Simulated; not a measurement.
# C5H9O2S at 2 levels of theory: results, times and hardware

C5H9O2S (SMILES CS1(=O)=[O+]CC=CC1) has 17 atoms, and is taken here with a charge of +1 and with spin multiplicity 1. A run at the r²SCAN-D4/def2-SVP level (161 basis functions) took 3.6 s, on 2 threads of an Intel Xeon at 2.7 GHz. Every run below took under ten seconds.

Neighbour distances include: S–O 1.42 to 1.56 Å, C–S 1.79 to 1.81 Å, C–O 1.44 Å, C–C 1.32 to 1.50 Å. Single points, computed with an electronic-structure code. Each run used 2 threads of an Intel Xeon at 2.7 GHz.

| Method | Basis | Energy (hartree) | Wall time | Notes |
| --- | --- | --- | --- | --- |
| r²SCAN-D4 | def2-SVP (161 functions) | −743.62987 | 3.6 s | no search from other starts |
| HF | STO-3G (53 functions) | −732.65373 | 0.73 s |  |

No cost ratio is given, since the runs differ in settings.

The r²SCAN-D4/def2-SVP run was launched with `dft run input.yaml --threads 2 --pin off --max-ram 5220MiB --events-out events.jsonl --progress --plain --runs-dir runs`.

Each time is the wall time of a single run on a shared host, where other jobs can slow it. The program was a development build of December 2026, and later builds may differ in speed. Unless noted, its times include a search for a lower state from other starts. The results hold for the settings shown, and need not be converged.
